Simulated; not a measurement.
# The cost of calculations on C2H7FSSi2

C2H7FSSi2 (SMILES F[SiH2][SiH]1CCS1) has 13 atoms, and is taken here as neutral and with spin multiplicity 1. A run at the CCSD(T)/def2-SVP level (131 basis functions) needed 9.3 s, on 4 threads of an Arm Neoverse V2. Every run below took under ten seconds.

Neighbour distances include: Si–S 2.18 Å, Si–Si 2.35 Å, Si–F 1.64 Å, C–S 1.88 Å. Single points, run with an electronic-structure code. Hardware for each run: 4 threads of an Arm Neoverse V2.

| Method | Basis | Energy (hartree) | Correlation energy (hartree) | Wall time | Notes |
| --- | --- | --- | --- | --- | --- |
| MP2 | def2-TZVPP (317 functions) | −1155.82892 | −1.00226 | 5.1 s | 18 frozen orbitals |
| CCSD(T) | def2-SVP (131 functions) | −1155.13371 | −0.87353 | 9.3 s | 18 frozen orbitals |

No cost ratio is given, since the runs differ in settings.

Another geometry was used too. Neighbour distances include: Si–S 2.17 Å, Si–Si 2.30 Å, Si–F 1.61 Å, C–S 1.83 Å. Single point, run with an electronic-structure code. Settings: def2-SVP (131 functions); no search from other starts. r²SCAN-D4 took 1.4 s on 4 threads of an Arm Neoverse V2. Result: energy −1156.88497 hartree.

The CCSD(T)/def2-SVP run was launched with `dft run input.yaml --threads 4 --pin off --max-ram 7830MiB --events-out events.jsonl --progress --plain --runs-dir runs`.

Each time is the wall time of a single run on a shared host, where other jobs can slow it. The program was a development build of December 2026, and later builds may differ in speed. Unless noted, its times include a search for a lower state from other starts. Results belong to these settings; their convergence is not shown here.
